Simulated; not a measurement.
# CrPt4Cl at 2 levels of theory: results, times and hardware

The system is a crystal of composition CrPt4Cl. A run at the r²SCAN level (6 atoms, 8×8×4 k mesh) took 70 s, on 1 thread of an AMD EPYC 9R45 (Zen 5).

Cell: 6 atoms, space group P4/mmm, edges of 3.759, 3.759 and 8.136 Å, angles of 90°, 19.17 Å³ per atom. Single points with forces, stress and populations, run with an electronic-structure code. Settings: an 8×8×4 k mesh; spin-polarised. Hardware for each run: 1 thread of an AMD EPYC 9R45 (Zen 5).

| Method | Basis | Gap (eV) | Pressure (GPa) | Largest force (eV/Å) | Net moment (μB) | Wall time | Notes |
| --- | --- | --- | --- | --- | --- | --- | --- |
| PBE | PAW, 420 eV | none | 0.0 | 0.001 | 1.90 | 89 s | also bands on a path, DOS, Bader charges and fields on a grid |
| r²SCAN | PAW, 500 eV | none | −2.4 | 0.037 | 2.16 | 70 s |  |

No ratio is drawn from the two times, since the runs differ in settings.

The r²SCAN run was launched with `dft run input.yaml --threads 1 --pin off --max-ram 2560MiB --backend cpu --events-out ev --progress --plain --runs-dir out`.

Times are wall-clock times, each measured once on a host shared with other jobs, which makes it rough. The program was a development build of December 2026, and later builds may differ in speed. With spin, its times can include a search for a lower state. Some runs may not have reached the lowest state. Results belong to these settings; their convergence is not shown here.
